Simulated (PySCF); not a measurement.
# How long does B3LYP take for C7H7F?

C7H7F (SMILES C[C]1C=CC=CC1=[F+]) has 15 atoms, and is taken here with a charge of +1 and with spin multiplicity 2. A run at the B3LYP-D3(BJ)/ma-def2-TZVP level (322 basis functions) took 51 s in PySCF, on 1 thread of an Intel Xeon Platinum 8488C (Sapphire Rapids). Every run below took under five minutes.

Neighbour distances: C–F 1.29 Å, C–C 1.37 to 1.47 Å, C–H 1.09 to 1.11 Å. Single points, run with PySCF 2.14.0 (with in-house routines). Settings: ma-def2-TZVP (322 functions); unrestricted; density fitting. Hardware for each run: 1 thread of an Intel Xeon Platinum 8488C (Sapphire Rapids).

| Method | Energy (hartree) | Wall time |
| --- | --- | --- |
| B3LYP-D3(BJ) | −370.65666 | 51 s |
| ωB97X-D3(BJ) | −370.76134 | 72 s |

No ratio is drawn from the two times, because of possibly different loads on the hosts.

Times are wall-clock times, each measured once on a shared host, where other jobs can slow it. Results belong to these settings; their convergence is not shown here.
